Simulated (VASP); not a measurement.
# Ba3SbP at 3 levels of theory: results, times and hardware

The system is a crystal of composition Ba3SbP. A run at the r²SCAN level (5 atoms, 3×3×3 k mesh) needed 1.8 min in VASP, with 1 MPI rank on an Intel Xeon Platinum 8375C (Ice Lake). Every run below took under five minutes.

Cell: 5 atoms, space group Pm-3m, edges of 6.113 Å, angles of 90°, 45.69 Å³ per atom. Single points, run with VASP 6.6.1. Settings: no spin polarisation.

| Method | Basis | k mesh | Gap (eV) | Pressure (GPa) | Wall time | Hardware | Notes |
| --- | --- | --- | --- | --- | --- | --- | --- |
| LDA | PAW (Ba_sv, P, Sb_d_GW), 500 eV | 4×4×4 | 0.14 | −2.0 | 56 s | 1 MPI rank, AMD EPYC 9R45 (Zen 5) | also fields on a grid |
| PBE | PAW (Ba_sv, P, Sb_d_GW), 500 eV | 4×4×4 | 0.29 | −0.1 | 62 s | 1 MPI rank, AMD EPYC 9R45 (Zen 5) | also fields on a grid |
| r²SCAN | PAW (Ba_sv, P, Sb), 550 eV | 3×3×3 | 0.75 | −0.1 | 1.8 min | 1 MPI rank, Intel Xeon Platinum 8375C (Ice Lake) |  |

No ratio to PBE is drawn for r²SCAN, since the runs differ in hardware and settings. The time of r²SCAN includes a first step with PBE, which took 31 s.

Starting cell: 5 atoms, space group Pm-3m, edges of 5.930 Å, angles of 90°, 41.71 Å³ per atom. Relaxation of cell and atoms, run with VASP 6.6.1. Settings: plane waves to 600 eV with PAW (Ba_sv, P, Sb); a 3×3×3 k mesh; no spin polarisation. r²SCAN took 3.6 min with 1 MPI rank on an Intel Xeon Platinum 8488C (Sapphire Rapids). Result: relaxed volume 45.59 Å³/atom, gap 0.78 eV.

The time of r²SCAN includes a first step with PBE, which took 19 s.

Each step of the r²SCAN (single point) run was launched with `mpirun -np 1 vasp_std > vasp.out`.

Each time is the wall time of a single run on a shared host, where other jobs can slow it. Gaps are read on the k mesh, which can miss the band edges. The results hold for the settings shown, and need not be converged.
